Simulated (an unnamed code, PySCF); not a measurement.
# In2H4F2 at 13 levels of theory: results, times and hardware

In2H4F2 has 8 atoms, and is taken here as neutral and with spin multiplicity 1. A run at the CCSD(T)/def2-TZVPP level (218 basis functions) needed 2.0 min in the unnamed code, on 4 threads of an Intel Xeon Platinum 8488C (Sapphire Rapids).

Neighbour distances: In–In 3.37 Å, In–F 2.14 Å, In–H 1.70 Å. Single points, run with the unnamed code. Settings: core potential. Each run used 4 threads of an Intel Xeon Platinum 8488C (Sapphire Rapids).

| Method | Basis | Energy (hartree) | Correlation energy (hartree) | HOMO–LUMO gap (eV) | Wall time | Notes |
| --- | --- | --- | --- | --- | --- | --- |
| LDA | def2-TZVPP (218 functions) | −580.59037 | – | 5.29 | 0.95 s |  |
| revPBE-D4 | def2-TZVPP (218 functions) | −582.56937 | – | 5.54 | 1.6 s |  |
| B97M-V | def2-TZVPP (218 functions) | −582.47982 | – | 5.95 | 4.2 s |  |
| r²SCAN-D4 | def2-TZVPP (218 functions) | −582.59890 | – | 6.20 | 2.6 s | also forces |
| HSE06-D4 | def2-TZVPP (218 functions) | −582.32660 | – | 6.75 | 2.3 s |  |
| PBE0-D4 | def2-TZVPP (218 functions) | −582.33880 | – | 7.50 | 2.0 s |  |
| r²SCAN0-D4 | def2-TZVPP (218 functions) | −582.50115 | – | 7.97 | 3.4 s |  |
| B2PLYP | def2-TZVPP (218 functions) | −581.99622 | – | – | 4.2 s | 10 frozen orbitals |
| MP2 | def2-QZVPP (398 functions) | −581.34492 | −1.52926 | – | 12 s | 10 frozen orbitals |
| RPA@PBE | def2-TZVPP (218 functions) | −581.36308 | −1.64384 | – | 4.8 s | 10 frozen orbitals |
| CCSD(T) | def2-TZVPP (218 functions) | −580.94124 | −1.13919 | – | 2.0 min | 10 frozen orbitals |

With matching settings and hardware, B2PLYP/def2-TZVPP took about 2.7 times as long as revPBE-D4/def2-TZVPP, RPA@PBE/def2-TZVPP about 3.1 times and CCSD(T)/def2-TZVPP about 76 times. No ratio to revPBE-D4/def2-TZVPP is drawn for r²SCAN-D4/def2-TZVPP or MP2/def2-QZVPP, since the runs differ in settings.

Another geometry was used too. Neighbour distances: In–In 3.53 Å, In–F 2.23 Å, In–H 1.67 to 1.68 Å. Single points with forces, run with PySCF 2.14.0. Each run used 1 thread of an Intel Xeon at 2.5 GHz (Skylake/Cascade Lake).

| Method | Basis | Energy (hartree) | Correlation energy (hartree) | HOMO–LUMO gap (eV) | Dipole (D) | Notes |
| --- | --- | --- | --- | --- | --- | --- |
| HF | def2-SVP (100 functions) | −579.53240 | – | 13.46 | 0.02 | core potential |
| PBE0 | def2-SVP (100 functions) | −582.06268 | – | 7.61 | 0.02 | core potential |
| MP2 | 3-21G (88 functions) | −11630.02168 | −0.32741 | – | – | 38 frozen orbitals |

The CCSD(T)/def2-TZVPP run was launched with `dft run in.yaml --threads 4 --pin off --events-out ev --progress --plain --max-ram 10444MiB`.

Times are wall-clock times, each measured once on a shared host, where other jobs can slow it. The unnamed code was a development build of December 2026, and later builds may differ in speed. Unless noted, its times include a search for a lower state from other starts. The results hold for the settings shown, and need not be converged.
